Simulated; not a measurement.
# C4H6O2Si: results and run times by method

C4H6O2Si (SMILES OC1=C[SiH2]C=C1O) has 13 atoms, and is taken here as neutral and with spin multiplicity 1. A run at the r²SCAN-D4/def2-SVP level (132 basis functions) took 1.7 s, on 2 threads of an Intel Xeon 6975P-C (Granite Rapids). Every run below took under ten seconds.

Neighbour distances include: Si–C 1.87 Å, C–O 1.35 Å, C–C 1.34 to 1.48 Å, Si–H 1.46 Å. Single points, computed with an electronic-structure code. Hardware for each run: 2 threads of an Intel Xeon 6975P-C (Granite Rapids).

| Method | Basis | Energy (hartree) | HOMO–LUMO gap (eV) | Wall time | Notes |
| --- | --- | --- | --- | --- | --- |
| r²SCAN-D4 | def2-SVP (132 functions) | −595.43185 | 3.59 | 1.7 s | no search from other starts |
| HF | STO-3G (45 functions) | −586.34389 | – | 0.26 s |  |

No cost ratio is given, since the runs differ in settings.

The r²SCAN-D4/def2-SVP run was launched with `dft run input.yaml --threads 2 --pin off --max-ram 5220MiB --events-out events.jsonl --progress --plain --runs-dir runs`.

Each time is the wall time of a single run on a shared host, where other jobs can slow it. The program was a development build of December 2026, and later builds may differ in speed. Unless noted, its times include a search for a lower state from other starts. Results belong to these settings; their convergence is not shown here.
